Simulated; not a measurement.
# How long does CCSD(T) take for SnSiH3OF3?

SnSiH3OF3 (SMILES [F][SnH2][O][SiH](F)F) has 9 atoms, and is taken here as neutral and with spin multiplicity 1. A run at the CCSD(T)/def2-SVP level (115 basis functions) finished in 29 s, on 2 threads of an Arm Neoverse V2. Every run below took under a minute.

Neighbour distances include: Sn–F 1.93 Å, Sn–O 1.98 Å, Si–F 1.61 to 1.62 Å, Si–O 1.62 Å. Single points, computed with an electronic-structure code. Settings: core potential. Each run used 2 threads of an Arm Neoverse V2.
- MP2 (def2-TZVPP, 258 functions; 13 frozen orbitals): 9.3 s; energy −879.06197 hartree, correlation energy −1.42352 hartree
- CCSD(T) (def2-SVP, 115 functions; 13 frozen orbitals): 29 s; energy −878.00990 hartree, correlation energy −0.98846 hartree

No ratio is drawn from the two times, since the runs differ in settings.

Another geometry was used too. Neighbour distances include: Sn–F 1.92 Å, Sn–O 1.94 Å, Si–F 1.59 Å, Si–O 1.59 Å. Single point, run with an electronic-structure code. Settings: def2-SVP (115 functions); no search from other starts; core potential. r²SCAN-D4 took 2.8 s on 2 threads of an Arm Neoverse V2. Result: energy −880.04584 hartree, HOMO–LUMO gap 7.10 eV.

The CCSD(T)/def2-SVP run was launched with `dft run input.yaml --threads 2 --pin off --max-ram 5220MiB --events-out events.jsonl --progress --plain --runs-dir runs`.

Each time is the wall time of a single run on a host shared with other jobs, which makes it rough. The program was a development build of December 2026, and later builds may differ in speed. Unless noted, its times include a search for a lower state from other starts. Results belong to these settings; their convergence is not shown here.
